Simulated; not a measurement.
# CCl2FSi: results and run times by method

CCl2FSi (SMILES F[C](Cl)[Si]Cl) has 5 atoms, and is taken here as neutral and with spin multiplicity 2. A run at the r²SCAN-D4/def2-SVP level (82 basis functions) needed 8.4 s, on 1 thread of an Intel Xeon at 2.5 GHz (Skylake/Cascade Lake). Every run below took under ten seconds.

Neighbour distances: Si–Cl 2.03 Å, C–Cl 1.73 Å, Si–C 1.87 Å, C–F 1.35 Å. Single points, run with an electronic-structure code. Settings: unrestricted. Each one ran with 1 thread of an Intel Xeon at 2.5 GHz (Skylake/Cascade Lake).

| Method | Basis | Energy (hartree) | Wall time | Notes |
| --- | --- | --- | --- | --- |
| r²SCAN-D4 | def2-SVP (82 functions) | −1347.16027 | 8.4 s | no search from other starts |
| HF | STO-3G (37 functions) | −1330.18752 | 1.2 s |  |

No cost ratio is given, since the runs differ in settings. ⟨S²⟩ of the unrestricted determinant reaches 0.93, against 0.75 for a pure spin state.

The r²SCAN-D4/def2-SVP run was launched with `dft run input.yaml --threads 1 --pin off --max-ram 2610MiB --events-out events.jsonl --progress --plain --runs-dir runs`.

Each time is the wall time of a single run on a shared host, where other jobs can slow it. The times of the program are those of a development build of December 2026. Unless noted, its times include a search for a lower state from other starts. Results belong to these settings; their convergence is not shown here.
